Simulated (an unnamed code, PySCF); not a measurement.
# How long does CAM-B3LYP take for C4H7F3Si?

C4H7F3Si (SMILES FC(F)(F)C=CC[SiH3]) has 15 atoms, and is taken here as neutral and with spin multiplicity 1. A TDDFT calculation at the CAM-B3LYP/def2-SVPD level (229 basis functions) needed 85 s in PySCF, on 1 thread of an Arm Neoverse N1.

Neighbour distances include: Si–C 1.92 Å, C–F 1.34 to 1.35 Å, C–C 1.33 to 1.49 Å, Si–H 1.46 to 1.47 Å. Single points, run with the unnamed code. Each run used 4 threads of an Arm Neoverse V1.
- r²SCAN-D4 (def2-SVP, 151 functions; no search from other starts): energy −744.96488 hartree
- HF (STO-3G, 51 functions): energy −733.40000 hartree

Another geometry was used too. Neighbour distances include: Si–C 1.90 Å, C–F 1.33 to 1.34 Å, C–C 1.34 to 1.50 Å, Si–H 1.49 to 1.50 Å. TDDFT calculation with polarisability, computed with PySCF 2.14.0 (with in-house routines). Settings: def2-SVPD (229 functions); density fitting; continuum solvent, benzene. CAM-B3LYP (6 singlets) took 85 s on 1 thread of an Arm Neoverse N1. Result: lowest singlet excitation 6.45 eV, HOMO–LUMO gap 9.41 eV.

The r²SCAN-D4/def2-SVP run was launched with `dft run input.yaml --threads 4 --pin off --max-ram 7830MiB --events-out events.jsonl --progress --plain --runs-dir runs`.

Times are wall-clock times, each measured once on a host shared with other jobs, which makes it rough. The unnamed code was a development build of December 2026. Results belong to these settings; their convergence is not shown here.
